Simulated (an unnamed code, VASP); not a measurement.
# How long does HSE06 take for Hg6Cd2Te8?

The system is an interface cell of composition Hg6Cd2Te8. A run at the HSE06 level (16 atoms, 4×4×1 k mesh) took 32 s in the unnamed code, on one NVIDIA GB300 GPU and 8 threads of an Arm Neoverse V2.

Cell: 16 atoms, edges of 4.589, 4.589 and 26.105 Å, angles of 90°. Single point with forces, populations and analysis of states, computed with the unnamed code. Settings: plane waves to 420 eV with PAW; a 4×4×1 k mesh; no spin polarisation. HSE06 took 32 s on one NVIDIA GB300 GPU and 8 threads of an Arm Neoverse V2. Result: gap 0.31 eV, largest force 0.030 eV/Å.

The cell is the same as above. Single point with forces and stress, computed with VASP 6.6.1. Settings: plane waves to 400 eV with PAW (Cd, Hg, Te); a 6×6×1 k mesh; no spin polarisation. PBEsol result: no gap.

The HSE06 run was launched with `dft run in.yaml --threads 8 --pin off --max-ram 118750MiB --runs-dir r --events-out ev --progress --plain --backend cuda --devices 0,`.

Each time is the wall time of a single run on a shared host, where other jobs can slow it. Other jobs may have used the GPU too. The times of the unnamed code are those of a development build of December 2026. Gaps lie between the cell's highest filled and lowest empty level on the k mesh. The results hold for the settings shown, and need not be converged.
